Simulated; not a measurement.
# Timings for CHBClSi: MP2 and CCSD(T)

CHBClSi (SMILES B=C=[Si-]Cl) has 5 atoms, and is taken here with a charge of −1 and with spin multiplicity 1. A run at the CCSD(T)/def2-SVPD level (99 basis functions) took 18 s, on 1 thread of an Intel Xeon at 2.5 GHz (Skylake/Cascade Lake). Every run below took under a minute.

Neighbour distances: Si–Cl 2.29 Å, Si–C 1.75 Å, B–C 1.36 Å, B–H 1.19 Å. Single points, run with an electronic-structure code. Each one ran with 1 thread of an Intel Xeon at 2.5 GHz (Skylake/Cascade Lake).
- MP2 (def2-TZVPPD, 190 functions; 12 frozen orbitals): 16 s; energy −812.15467 hartree, correlation energy −0.55682 hartree
- CCSD(T) (def2-SVPD, 99 functions; 12 frozen orbitals): 18 s; energy −811.79458 hartree, correlation energy −0.51544 hartree

No ratio is drawn from the two times, since the runs differ in settings.

The CCSD(T)/def2-SVPD run was launched with `dft run input.yaml --threads 1 --pin off --max-ram 2610MiB --events-out events.jsonl --progress --plain --runs-dir runs`.

Times are wall-clock times, each measured once on a host shared with other jobs, which makes it rough. The times of the program are those of a development build of December 2026. Unless noted, its times include a search for a lower state from other starts. The results hold for the settings shown, and need not be converged.
